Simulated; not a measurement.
# Timings for C2H2Se: PBE, CCSD(T) and more

C2H2Se has 5 atoms, and is taken here as neutral and with spin multiplicity 1. A run at the CCSD(T)/def2-TZVPP level (138 basis functions) took 30 s, on 2 threads of an Intel Xeon at 2.5 GHz.

Neighbour distances: C–Se 1.94 to 2.13 Å, C–C 1.29 Å, Se–H 1.48 Å, C–H 1.08 Å. Single points, computed with an electronic-structure code. Settings: def2-TZVPP (138 functions). Each one ran with 2 threads of an Intel Xeon at 2.5 GHz.

| Method | Energy (hartree) | Correlation energy (hartree) | HOMO–LUMO gap (eV) | Wall time | Notes |
| --- | --- | --- | --- | --- | --- |
| PBE-D4 | −2478.40261 | – | – | 2.6 s |  |
| r²SCAN-D4 | −2478.80026 | – | – | 4.2 s |  |
| B3LYP-D4 | −2478.90190 | – | – | 3.3 s |  |
| PBE0-D4 | −2478.47994 | – | 6.38 | 3.4 s |  |
| ωB97M-V | −2478.69388 | – | – | 9.0 s |  |
| CCSD(T) | −2477.25428 | −0.61827 | – | 30 s | 11 frozen orbitals |

With matching settings and hardware, r²SCAN-D4 took about 1.6 times as long as PBE-D4, ωB97M-V about 3.4 times and CCSD(T) about 11 times.

The CCSD(T) run was launched with `dft run in.yaml --threads 2 --pin off --events-out ev --progress --plain --max-ram 4352MiB`.

Times are wall-clock times, each measured once on a shared host, where other jobs can slow it. The program was a development build of December 2026, and later builds may differ in speed. Unless noted, its times include a search for a lower state from other starts. The results hold for the settings shown, and need not be converged.
